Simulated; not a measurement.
# Timings for Sn6SiO16: PBE, HSE06 and more

The system is a supercell of composition Sn6SiO16 with a charge of −4 per cell. A run at the HSE06 level (23 atoms, 1×1×1 shifted k mesh) needed 15 s, on 8 threads of an Arm Neoverse V2.

Cell: 23 atoms, edges of 6.827, 6.827 and 6.476 Å, angles of 90°, 13.12 Å³ per atom. Single points with forces, computed with an electronic-structure code. Settings: no spin polarisation. Each run used 8 threads of an Arm Neoverse V2.
- LDA (plane waves to 420 eV with PAW (an earlier set); 1×1×1 shifted mesh): 1.5 s; gap 1.70 eV, largest force 0.605 eV/Å
- PBE (plane waves to 420 eV with PAW (an earlier set); 2×2×2 shifted mesh): 3.7 s; gap 1.71 eV, largest force 0.055 eV/Å
- r²SCAN (plane waves to 500 eV with PAW (an earlier set); 1×1×1 shifted mesh): 2.6 s; gap 2.28 eV, largest force 0.545 eV/Å
- HSE06 (plane waves to 420 eV with PAW (an earlier set); 1×1×1 shifted mesh): 15 s; gap 3.39 eV, largest force 0.816 eV/Å

With matching settings and hardware, HSE06 took about 10 times as long as LDA. No ratio to LDA is drawn for r²SCAN, since the runs differ in settings. The gap is 1.69 eV wider with HSE06 than with LDA.

The HSE06 run was launched with `dft run input.yaml --threads 8 --pin off --max-ram 19783MiB --backend cpu --events-out ev --progress --plain --runs-dir out`.

Each time is the wall time of a single run on a host shared with other jobs, which makes it rough. The times of the program are those of a development build of December 2026. Gaps lie between the cell's highest filled and lowest empty level on the k mesh. The 1×1×1 mesh is coarse, and a denser one would cost more. Results belong to these settings; their convergence is not shown here.
